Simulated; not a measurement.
# What PBE and r²SCAN cost for ZrNCl

The system is a crystal of composition ZrNCl. A relaxation of cell and atoms at the r²SCAN level (6 atoms, 9×9×9 k mesh) needed 1.8 min, on 1 thread of an Arm Neoverse V1.

Starting cell: 6 atoms, space group R-3m, edges of 9.732 Å, angles of 21.4°, 17.94 Å³ per atom. Relaxations of cell and atoms, computed with an electronic-structure code. Settings: a 9×9×9 k mesh; no spin polarisation.

| Method | Basis | Relaxed volume (Å³/atom) | Gap (eV) | Wall time | Hardware |
| --- | --- | --- | --- | --- | --- |
| PBE | PAW, 420 eV | 19.21 | 1.85 | 73 s | 1 thread, Intel Xeon 6975P-C (Granite Rapids) |
| r²SCAN | PAW, 500 eV | 17.96 | 2.09 | 1.8 min | 1 thread, Arm Neoverse V1 |

No ratio is drawn from the two times, since the runs differ in hardware and settings.

The r²SCAN run was launched with `dft run input.yaml --threads 1 --pin off --max-ram 2560MiB --backend cpu --events-out ev --progress --plain --runs-dir out`.

Times are wall-clock times, each measured once on a host shared with other jobs, which makes it rough. The times of the program are those of a development build of December 2026. Gaps are read on the k mesh, which can miss the band edges. Results belong to these settings; their convergence is not shown here.
